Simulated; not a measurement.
# The cost of calculations on CH3GeO

CH3GeO has 6 atoms, and is taken here with a charge of +1 and with spin multiplicity 1. A run at the CCSD(T)/def2-TZVPP level (152 basis functions) took 26 s, on 2 threads of an Arm Neoverse V2.

Neighbour distances include: Ge–O 2.07 Å, Ge–C 1.91 Å, C–O 1.22 Å, Ge–H 1.52 Å. Single points, computed with an electronic-structure code. Settings: def2-TZVPP (152 functions). Each run used 2 threads of an Arm Neoverse V2.
- PBE-D4: 1.2 s; energy −2191.38740 hartree
- r²SCAN-D4: 3.0 s; energy −2191.75598 hartree
- B3LYP-D4: 1.9 s; energy −2191.87773 hartree
- PBE0-D4: 1.8 s; energy −2191.43606 hartree, HOMO–LUMO gap 6.12 eV
- ωB97M-V: 6.5 s; energy −2191.66943 hartree
- CCSD(T) (11 frozen orbitals): 26 s; energy −2190.21555 hartree, correlation energy −0.65904 hartree

On like hardware and at like settings, r²SCAN-D4 took about 2.4 times as long as PBE-D4, ωB97M-V about 5.2 times and CCSD(T) about 21 times.

The CCSD(T) run was launched with `dft run in.yaml --threads 2 --pin off --events-out ev --progress --plain --max-ram 4352MiB`.

Times are wall-clock times, each measured once on a host shared with other jobs, which makes it rough. The program was a development build of December 2026, and later builds may differ in speed. Unless noted, its times include a search for a lower state from other starts. The results hold for the settings shown, and need not be converged.
